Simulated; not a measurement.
What PBE and HSE06 cost for La16O23Cl

The system is a supercell of composition La16O23Cl with a charge of −1 per cell. A run at the HSE06 level (40 atoms, 1×1×1 shifted k mesh) finished in 60 s, on 8 threads of an Intel Xeon 6975P-C (Granite Rapids), building on an earlier run.

Cell: 40 atoms, edges of 7.881, 7.881 and 12.376 Å, angles of 90°, 90° and 120°, 16.64 Å³ per atom. Single points with forces, run with an electronic-structure code. Settings: a 1×1×1 shifted k mesh; no spin polarisation. Each one ran with 8 threads of an Intel Xeon 6975P-C (Granite Rapids).

Method  Basis                         Gap (eV)  Largest force (eV/Å)  Wall time  Notes
PBE     PAW (an earlier set), 550 eV  0.36      0.015                 4.9 s
r²SCAN  PAW (an earlier set), 500 eV  0.40      0.078                 5.5 s
HSE06   PAW (an earlier set), 420 eV  0.78      0.355                 60 s       started from an earlier run; also populations and analysis of states

No ratio to PBE is drawn for r²SCAN or HSE06, since the runs differ in settings. At one k point in this cell, the results of HSE06 may be off.

The HSE06 run was launched with:
    dft run input.yaml --threads 8 --pin off --max-ram 18841MiB --backend cpu --events-out ev --progress --plain --runs-dir out

Each time is the wall time of a single run on a host shared with other jobs, which makes it rough. The program was a development build of December 2026, and later builds may differ in speed. Gaps lie between the cell's highest filled and lowest empty level on the k mesh. The 1×1×1 mesh is coarse, and a denser one would cost more. The results hold for the settings shown, and need not be converged.
